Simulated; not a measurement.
BSiHClF2 at 2 levels of theory: results, times and hardware

BSiHClF2 has 6 atoms, and is taken here with a charge of +1 and with spin multiplicity 1. A run at the r²SCAN-D4/def2-SVP level (83 basis functions) took 1.1 s, on 1 thread of an Intel Xeon 6975P-C (Granite Rapids). Every run below took under ten seconds.

Neighbour distances: B–Cl 1.66 Å, B–F 1.30 to 1.39 Å, Si–H 1.49 Å. No bond of normal length joins BClF2 and SiH, which come within 2.24 Å. Single points, computed with an electronic-structure code. Each run used 1 thread of an Intel Xeon 6975P-C (Granite Rapids).

Method     Basis                    Energy (hartree)  HOMO–LUMO gap (eV)  Wall time  Notes
r²SCAN-D4  def2-SVP (83 functions)  −974.04261        2.97                1.1 s      no search from other starts
HF         STO-3G (34 functions)    −961.11837        –                   0.14 s

No cost ratio is given, since the runs differ in settings.

The r²SCAN-D4/def2-SVP run was launched with:
    dft run input.yaml --threads 1 --pin off --max-ram 2610MiB --events-out events.jsonl --progress --plain --runs-dir runs

Each time is the wall time of a single run on a shared host, where other jobs can slow it. The program was a development build of December 2026, and later builds may differ in speed. Unless noted, its times include a search for a lower state from other starts. The results hold for the settings shown, and need not be converged.
